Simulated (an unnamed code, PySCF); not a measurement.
# The cost of calculations on C3H7S

C3H7S (SMILES CCC[S]) has 11 atoms, and is taken here as neutral and with spin multiplicity 2.

Neighbour distances: C–S 1.79 Å, C–C 1.52 Å, C–H 1.10 to 1.11 Å. Single points, run with PySCF 2.14.0 (with in-house routines). Settings: def2-TZVP (172 functions); unrestricted; density fitting. Each run used 1 thread of an Arm Neoverse V1.

| Method | Energy (hartree) | Dipole (D) | Wall time |
| --- | --- | --- | --- |
| OPBE | −516.66494 | 1.90 | 14 s |
| PBE-D3(BJ) | −516.40344 | 1.87 | 15 s |
| B97-2 | −516.72559 | 1.86 | 9.3 s |
| HSE06 | −516.47925 | 1.85 | 20 s |
| PBE0-D3(BJ) | −516.45883 | 1.85 | 10 s |

At the same numerical settings on the same kind of machine, PBE0-D3(BJ) took about 0.69 times as long as PBE-D3(BJ). A ratio under one can come from fewer iterations or a quieter host.

Another geometry was used too. Neighbour distances: C–S 1.81 Å, C–C 1.53 Å, C–H 1.09 to 1.10 Å. Single point, run with the unnamed code. Settings: aug-pcseg-2 (349 functions); unrestricted; B2PLYP (8 frozen orbitals). Result: energy −516.50040 hartree.

The B2PLYP/aug-pcseg-2 run was launched with `dft run input.yaml --threads 4 --pin off --max-ram 10800MiB --backend cpu --events-out ev --progress --plain --runs-dir out`.

Each time is the wall time of a single run on a shared host, where other jobs can slow it. The results hold for the settings shown, and need not be converged.
